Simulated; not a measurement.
# What LDA and CCSD(T) cost for Si2NH6OCl

Si2NH6OCl (SMILES N[SiH](Cl)O[SiH3]) has 11 atoms, and is taken here as neutral and with spin multiplicity 1. A run at the CCSD(T)/def2-TZVPP level (272 basis functions) finished in 6.5 s, on one NVIDIA H100 GPU and 2 threads of an AMD EPYC 7R13 (Zen 3). Every run below took under ten seconds.

Neighbour distances include: Si–Cl 2.07 Å, Si–O 1.62 to 1.64 Å, Si–N 1.69 Å, Si–H 1.47 to 1.48 Å. Single points, run with an electronic-structure code.

| Method | Basis | Energy (hartree) | Correlation energy (hartree) | HOMO–LUMO gap (eV) | Dipole (D) | Wall time | Hardware | Notes |
| --- | --- | --- | --- | --- | --- | --- | --- | --- |
| LDA | def2-TZVPP (272 functions) | −1168.21172 | – | 5.75 | – | 1.8 s | 1 × NVIDIA H100 + 2 threads, AMD EPYC 7R13 (Zen 3) |  |
| BLYP-D4 | def2-TZVPP (272 functions) | −1173.01490 | – | 5.85 | – | 1.6 s | 1 × NVIDIA H100 + 2 threads, AMD EPYC 7R13 (Zen 3) |  |
| B97M-V | def2-TZVPP (272 functions) | −1172.74575 | – | 6.46 | – | 2.7 s | 1 × NVIDIA H100 + 2 threads, AMD EPYC 7R13 (Zen 3) |  |
| r²SCAN-D4 | def2-TZVPP (272 functions) | −1172.89638 | – | 6.61 | 1.65 | 2.5 s | 1 × NVIDIA H100 + 2 threads, AMD EPYC 7R13 (Zen 3) | also forces |
| HSE06-D4 | def2-TZVPP (272 functions) | −1172.47885 | – | 7.40 | – | 2.1 s | 1 × NVIDIA H100 + 2 threads, AMD EPYC 7R13 (Zen 3) |  |
| PBE0-D4 | def2-TZVPP (272 functions) | −1172.50678 | – | 8.19 | – | 2.1 s | 1 × NVIDIA H100 + 2 threads, AMD EPYC 7R13 (Zen 3) |  |
| r²SCAN0-D4 | def2-TZVPP (272 functions) | −1172.87043 | – | 8.68 | – | 2.3 s | 1 × NVIDIA H100 + 2 threads, AMD EPYC 7R13 (Zen 3) |  |
| PBE-QIDH | def2-TZVPP (272 functions) | −1172.23645 | – | – | – | 2.3 s | 1 × NVIDIA H100 + 2 threads, AMD EPYC 7R13 (Zen 3) | 17 frozen orbitals |
| MP2 | cc-pV(Q+d)Z (482 functions) | −1171.45385 | −0.95361 | – | – | 2.6 s | 1 × NVIDIA H100 + 2 threads, AMD EPYC 7R13 (Zen 3) | 17 frozen orbitals |
| RPA@PBE | def2-TZVPP (272 functions) | −1171.86396 | −1.46742 | – | – | 2.2 s | 1 × NVIDIA H100 + 2 threads, AMD EPYC 7R13 (Zen 3) | 17 frozen orbitals |
| CCSD(T) | def2-SVP (112 functions) | −1170.66751 | −0.74730 | – | – | 9.0 s | 2 threads, AMD EPYC 7R13 (Zen 3) | 17 frozen orbitals |
| CCSD(T) | def2-TZVPP (272 functions) | −1171.43111 | −0.96666 | – | – | 6.5 s | 1 × NVIDIA H100 + 2 threads, AMD EPYC 7R13 (Zen 3) | 17 frozen orbitals |

No ratio to LDA/def2-TZVPP is drawn for the higher levels, because of different hardware or settings or a GPU on a shared host.

The CCSD(T)/def2-TZVPP run was launched with `dft run in.yaml --threads 2 --pin off --events-out ev --progress --plain --max-ram 22528MiB --backend cuda --devices 0, --max-vram 18GiB`.

Times are wall-clock times, each measured once on a shared host, where other jobs can slow it. Other jobs may have used the GPU too. The program was a development build of December 2026, and later builds may differ in speed. Unless noted, its times include a search for a lower state from other starts. Results belong to these settings; their convergence is not shown here.
